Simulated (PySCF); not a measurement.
# Timings for C6H12N2: PBE0 and B3LYP

C6H12N2 (SMILES CC1(N)CC12CNC2) has 20 atoms, and is taken here as neutral and with spin multiplicity 1. An NMR calculation at the B3LYP/pcSseg-1 level (196 basis functions) finished in 79 s in PySCF, on 1 thread of an Intel Xeon at 2.5 GHz. Every run below took under five minutes.

Neighbour distances: C–N 1.44 to 1.47 Å, C–C 1.49 to 1.52 Å, N–H 1.01 to 1.02 Å, C–H 1.08 to 1.10 Å. NMR calculations, run with PySCF 2.14.0 (with in-house routines). Settings: pcSseg-1 (196 functions); density fitting. Each one ran with 1 thread of an Intel Xeon at 2.5 GHz.
- B3LYP: 79 s; mean C shielding 141.9 ppm, mean H shielding 30.05 ppm, HOMO–LUMO gap 6.78 eV
- PBE0: 79 s; mean C shielding 148.4 ppm, mean H shielding 29.96 ppm, HOMO–LUMO gap 7.35 eV

Each time is the wall time of a single run on a host shared with other jobs, which makes it rough. The results hold for the settings shown, and need not be converged.
